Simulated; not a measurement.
# C2H7FSi2: results and run times by method

C2H7FSi2 has 12 atoms, and is taken here with a charge of +1 and with spin multiplicity 2. A run at the BHLYP-D3(BJ)/6-31++G** level (140 basis functions) took 13 s, on 4 threads of an Arm Neoverse V2. Every run below took under a minute.

Neighbour distances include: Si–C 1.85 to 1.86 Å, C–F 1.37 Å, C–C 1.53 Å, Si–H 1.48 to 1.49 Å. Single points with forces, computed with an electronic-structure code. Each run used 4 threads of an Arm Neoverse V2.

| Method | Basis | Energy (hartree) | Wall time | Notes |
| --- | --- | --- | --- | --- |
| PBEsol | 6-31G (67 functions) | −756.49129 | 2.7 s | unrestricted; density fitting |
| BHLYP-D3(BJ) | 6-31++G** (140 functions) | −759.95436 | 13 s | restricted open-shell; scalar-relativistic |

No cost ratio is given, since the runs differ in settings.

The BHLYP-D3(BJ)/6-31++G** run was launched with `dft run in.yaml --threads 4 --pin off --events-out ev --progress --plain --max-ram 10444MiB`.

Each time is the wall time of a single run on a host shared with other jobs, which makes it rough. The times of the program are those of a development build of December 2026. Unless noted, its times include a search for a lower state from other starts. The results hold for the settings shown, and need not be converged.
